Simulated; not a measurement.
# Timings for AlSiPH3: HF and r²SCAN

AlSiPH3 (SMILES [AlH+][PH]#[SiH]) has 6 atoms, and is taken here with a charge of +1 and with spin multiplicity 1. A run at the r²SCAN-D4/def2-SVP level (69 basis functions) finished in 0.64 s, on 2 threads of an Intel Xeon 6975P-C (Granite Rapids). Every run below took under ten seconds.

Neighbour distances include: Si–P 2.34 Å, Al–P 2.24 Å, P–H 1.43 Å, Si–H 1.49 Å. Single points, computed with an electronic-structure code. Each one ran with 2 threads of an Intel Xeon 6975P-C (Granite Rapids).
- r²SCAN-D4 (def2-SVP, 69 functions; no search from other starts): 0.64 s; energy −874.38277 hartree, HOMO–LUMO gap 2.38 eV
- HF (STO-3G, 30 functions): 0.10 s; energy −863.06006 hartree

No cost ratio is given, since the runs differ in settings.

The r²SCAN-D4/def2-SVP run was launched with `dft run input.yaml --threads 2 --pin off --max-ram 4350MiB --events-out events.jsonl --progress --plain --runs-dir runs`.

Times are wall-clock times, each measured once on a host shared with other jobs, which makes it rough. The times of the program are those of a development build of December 2026. Unless noted, its times include a search for a lower state from other starts. Results belong to these settings; their convergence is not shown here.
